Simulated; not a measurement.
Timings for CH5Si: PBE, CCSDT(Q) and more

CH5Si has 7 atoms, and is taken here as neutral and with spin multiplicity 2. A run at the CCSDT(Q)/cc-pVDZ level (57 basis functions) finished in 12 s, on one NVIDIA H100 GPU and 2 threads of an AMD EPYC 7R13 (Zen 3).

Neighbour distances: Si–H 1.53 to 1.63 Å, C–H 1.09 Å. No bond of normal length joins CH3 and SiH2, which come within 1.57 Å. The geometry need not be a minimum. Single points, computed with an electronic-structure code. Settings: cc-pVDZ (57 functions).

Method         Energy (hartree)  Correlation energy (hartree)  Wall time  Hardware                                            Notes
PBE            −330.22892        –                             6.0 s      1 thread, AMD EPYC 7R13 (Zen 3)                     unrestricted
B97M-V         −330.36688        –                             23 s       1 thread, AMD EPYC 7R13 (Zen 3)                     unrestricted
r²SCAN         −330.38422        –                             12 s       1 thread, AMD EPYC 7R13 (Zen 3)                     unrestricted
HF             −329.55528        –                             1.9 s      1 thread, AMD EPYC 7R13 (Zen 3)                     unrestricted
B3LYP          −330.46596        –                             6.5 s      1 thread, AMD EPYC 7R13 (Zen 3)                     unrestricted
PBE0           −330.26096        –                             5.0 s      1 thread, AMD EPYC 7R13 (Zen 3)                     unrestricted
ωB97M-V        −330.36645        –                             10 s       1 thread, AMD EPYC 7R13 (Zen 3)                     unrestricted
B2PLYP         −330.24939        –                             6.0 s      1 thread, AMD EPYC 7R13 (Zen 3)                     6 frozen orbitals; unrestricted
RPA@PBE        −329.99837        −0.47811                      8.5 s      1 thread, AMD EPYC 7R13 (Zen 3)                     6 frozen orbitals; unrestricted
MRCISD+Q(3,3)  −329.84333        –                             12 s       1 × NVIDIA H100 + 2 threads, AMD EPYC 7R13 (Zen 3)  frozen core; restricted open-shell
CCSD(T)        −329.84458        −0.30782                      9.5 s      1 thread, AMD EPYC 7R13 (Zen 3)                     6 frozen orbitals; restricted open-shell
CCSDT(Q)       −329.84678        −0.31002                      12 s       1 × NVIDIA H100 + 2 threads, AMD EPYC 7R13 (Zen 3)  6 frozen orbitals; restricted open-shell

No ratio to PBE is drawn for the higher levels, because of different hardware or settings or searches for a lower state. ⟨S²⟩ of the unrestricted determinant reaches 1.25, against 0.75 for a pure spin state. CCSDT(Q) lies 2.20 millihartree below CCSD(T).

Another geometry was used too. Neighbour distances: Si–H 1.53 to 1.73 Å, C–H 1.09 Å. No bond of normal length joins CH3 and SiH2, which come within 1.48 Å. The geometry need not be a minimum. Single points, computed with an electronic-structure code. Settings: cc-pVDZ (57 functions). Hardware for each run: 1 thread of an Intel Xeon Platinum 8375C (Ice Lake).

Method  Energy (hartree)  Correlation energy (hartree)  Wall time  Notes
PBE     −330.24136        –                             4.7 s      unrestricted
MP2     −329.80306        −0.24658                      2.9 s      6 frozen orbitals; restricted open-shell

No cost ratio is given, since the runs differ in settings.

The CCSDT(Q) run was launched with:
    dft run in.yaml --threads 2 --pin off --events-out ev --progress --plain --max-ram 24576MiB --backend cuda --devices 0, --max-vram 18GiB

Each time is the wall time of a single run on a shared host, where other jobs can slow it. Other jobs may have used the GPU too. The program was a development build of December 2026, and later builds may differ in speed. Unless noted, its times include a search for a lower state from other starts. The results hold for the settings shown, and need not be converged.
